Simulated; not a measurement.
Ba4OCl6: results and run times by method

The system is a periodic cell of composition Ba4OCl6. A run at the PBE0 level (22 atoms, 6×6×2 k mesh) took 9.1 min, on 6 threads of an Intel Xeon Platinum 8488C (Sapphire Rapids). Every run below took under ten minutes.

Cell: 22 atoms, space group P6_3mc, edges of 10.015, 10.015 and 7.597 Å, angles of 90°, 90° and 120°, 30.00 Å³ per atom. Single points with forces, stress, DOS, Bader charges, populations and fields on a grid, run with an electronic-structure code. Settings: no spin polarisation. Each one ran with 6 threads of an Intel Xeon Platinum 8488C (Sapphire Rapids).

Method  Basis                         k mesh  Gap (eV)  Pressure (GPa)  Largest force (eV/Å)  Wall time  Notes
r²SCAN  PAW (an earlier set), 500 eV  6×6×4   5.16      0.0             0.006                 3.2 min    also bands on a path
PBE0    PAW (an earlier set), 420 eV  6×6×2   6.63      0.0             0.071                 9.1 min

No cost ratio is given, since the runs differ in settings.

Starting cell: 22 atoms, space group P6_3mc, edges of 9.970, 9.970 and 7.490 Å, angles of 90°, 90° and 120°, 29.31 Å³ per atom. Relaxation of cell and atoms, run with an electronic-structure code. Settings: plane waves to 500 eV with PAW (an earlier set); a 6×6×4 k mesh; no spin polarisation. r²SCAN took 4.5 min on 6 threads of an Intel Xeon Platinum 8488C (Sapphire Rapids). Result: relaxed volume 30.00 Å³/atom, gap 5.16 eV.

The PBE0 run was launched with:
    dft run input.yaml --threads 6 --pin off --max-ram 14336MiB --backend cpu --events-out ev --progress --plain --runs-dir out

Times are wall-clock times, each measured once on a shared host, where other jobs can slow it. The times of the program are those of a development build of December 2026. Gaps are read on the k mesh, which can miss the band edges. The results hold for the settings shown, and need not be converged.
